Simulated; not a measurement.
# How long does HSE06 take for Ga32SnSb31?

The system is a supercell of composition Ga32SnSb31. A run at the HSE06 level (64 atoms, 1×1×1 shifted k mesh) finished in 3.6 min, on one NVIDIA GB300 GPU and 8 threads of an Arm Neoverse V2. Every run below took under five minutes.

Cell: 64 atoms, edges of 12.227 Å, angles of 90°, 28.56 Å³ per atom. Single point with forces, populations and analysis of states, computed with an electronic-structure code. Settings: plane waves to 420 eV with PAW; a 1×1×1 shifted k mesh; spin-polarised; symmetry off. HSE06 took 3.6 min on one NVIDIA GB300 GPU and 8 threads of an Arm Neoverse V2. Result: largest force 0.194 eV/Å.

At one k point in this cell, the results of HSE06 may be off.

Starting cell: 64 atoms, edges of 12.227 Å, angles of 90°, 28.56 Å³ per atom. Its atoms' positions may differ from those above. Relaxation of the atoms, run with an electronic-structure code. Further output: populations. Settings: plane waves to 420 eV with PAW; a 1×1×1 shifted k mesh; spin-polarised; symmetry off. PBEsol took 25 s on one NVIDIA GB300 GPU and 8 threads of an Arm Neoverse V2. Result: gap 0.01 eV, net moment 0.31 μB.

The HSE06 run was launched with `dft run in.yaml --threads 8 --pin off --max-ram 118750MiB --runs-dir r --events-out ev --progress --plain --backend cuda --devices 0,`.

Each time is the wall time of a single run on a host shared with other jobs, which makes it rough. Other jobs may have used the GPU too. The times of the program are those of a development build of December 2026. With spin, its times can include a search for a lower state. Gaps lie between the cell's highest filled and lowest empty level on the k mesh. Results belong to these settings; their convergence is not shown here.
